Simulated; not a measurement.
# Mo7 at 7 levels of theory: results, times and hardware

Mo7 has 7 atoms, and is taken here with a charge of +1 and with spin multiplicity 2. A run at the RPA@PBE/def2-TZVP level (280 basis functions) finished in 55 s, on 4 threads of an Arm Neoverse V2, building on an earlier run. Every run below took under five minutes.

Neighbour distances: Mo–Mo 2.08 to 3.77 Å. Single points, computed with an electronic-structure code. Settings: def2-TZVP (280 functions); unrestricted; no search from other starts; core potential; started from an earlier run. Hardware for each run: 4 threads of an Arm Neoverse V2.

| Method | Energy (hartree) | Correlation energy (hartree) | Wall time | Notes |
| --- | --- | --- | --- | --- |
| PBE-D4 | −477.52909 | – | 25 s | also forces |
| r²SCAN-D4 | −477.46088 | – | 3.2 min |  |
| HF | −472.31330 | – | 3.1 min |  |
| LC-ωPBE | −476.95762 | – | 1.9 min |  |
| PBE0-D4 | −477.07598 | – | 95 s |  |
| MP2 | −475.02109 | −2.70776 | 53 s | no frozen orbitals |
| RPA@PBE | −476.23044 | −4.55519 | 55 s | no frozen orbitals |

No ratio to PBE-D4 is drawn for the higher levels, since the runs differ in settings. ⟨S²⟩ of the unrestricted determinant reaches 12.94, against 0.75 for a pure spin state.

The RPA@PBE run was launched with `dft run in.yaml --threads 4 --pin off --events-out ev --progress --plain --max-ram 4787MiB`.

Each time is the wall time of a single run on a host shared with other jobs, which makes it rough. The times of the program are those of a development build of December 2026. Results belong to these settings; their convergence is not shown here.
